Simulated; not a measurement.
# C2H10SSi2 at 3 levels of theory: results, times and hardware

C2H10SSi2 (SMILES [SiH3]C[SiH2]CS) has 15 atoms, and is taken here as neutral and with spin multiplicity 1. A run at the CCSD(T)/def2-SVP level (132 basis functions) took 6.9 s, on 2 threads of an Intel Xeon 6975P-C (Granite Rapids). Every run below took under ten seconds.

Neighbour distances include: C–S 1.82 Å, Si–C 1.88 to 1.89 Å, S–H 1.35 Å, Si–H 1.50 Å. Single points, computed with an electronic-structure code. Each one ran with 2 threads of an Intel Xeon 6975P-C (Granite Rapids).

| Method | Basis | Energy (hartree) | Correlation energy (hartree) | Wall time | Notes |
| --- | --- | --- | --- | --- | --- |
| MP2 | def2-TZVPP (328 functions) | −1057.81688 | −0.78941 | 7.8 s | 17 frozen orbitals |
| CCSD(T) | def2-SVP (132 functions) | −1057.32394 | −0.72939 | 6.9 s | 17 frozen orbitals |

No ratio is drawn from the two times, since the runs differ in settings.

Another geometry was used too. Neighbour distances include: C–S 1.83 Å, Si–C 1.90 to 1.91 Å, S–H 1.33 Å, Si–H 1.46 to 1.47 Å. Single point, computed with an electronic-structure code. Settings: def2-SVP (132 functions); no search from other starts. r²SCAN-D4 took 1.5 s on 2 threads of an Intel Xeon 6975P-C (Granite Rapids). Result: energy −1058.90885 hartree, HOMO–LUMO gap 5.56 eV.

The CCSD(T)/def2-SVP run was launched with `dft run input.yaml --threads 2 --pin off --max-ram 5220MiB --events-out events.jsonl --progress --plain --runs-dir runs`.

Times are wall-clock times, each measured once on a host shared with other jobs, which makes it rough. The times of the program are those of a development build of December 2026. Unless noted, its times include a search for a lower state from other starts. Results belong to these settings; their convergence is not shown here.
